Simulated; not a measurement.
# CH6ClInSn: results and run times by method

CH6ClInSn (SMILES [CH3][SnH2][InH][Cl]) has 10 atoms, and is taken here as neutral and with spin multiplicity 1. A run at the r²SCAN-D4/def2-SVP level (114 basis functions) took 2.1 s, on 2 threads of an Intel Xeon Platinum 8488C (Sapphire Rapids). Every run below took under ten seconds.

Neighbour distances include: In–Sn 2.80 Å, In–Cl 2.29 Å, Sn–C 2.19 Å, Sn–H 1.71 Å. Single points, run with an electronic-structure code. Each one ran with 2 threads of an Intel Xeon Platinum 8488C (Sapphire Rapids).
- r²SCAN-D4 (def2-SVP, 114 functions; no search from other starts; core potential): 2.1 s; energy −906.29615 hartree, HOMO–LUMO gap 3.92 eV
- HF (STO-3G, 74 functions): 1.4 s; energy −12141.79246 hartree

No cost ratio is given, since the runs differ in settings.

The r²SCAN-D4/def2-SVP run was launched with `dft run input.yaml --threads 2 --pin off --max-ram 4350MiB --events-out events.jsonl --progress --plain --runs-dir runs`.

Times are wall-clock times, each measured once on a shared host, where other jobs can slow it. The program was a development build of December 2026, and later builds may differ in speed. Unless noted, its times include a search for a lower state from other starts. Results belong to these settings; their convergence is not shown here.
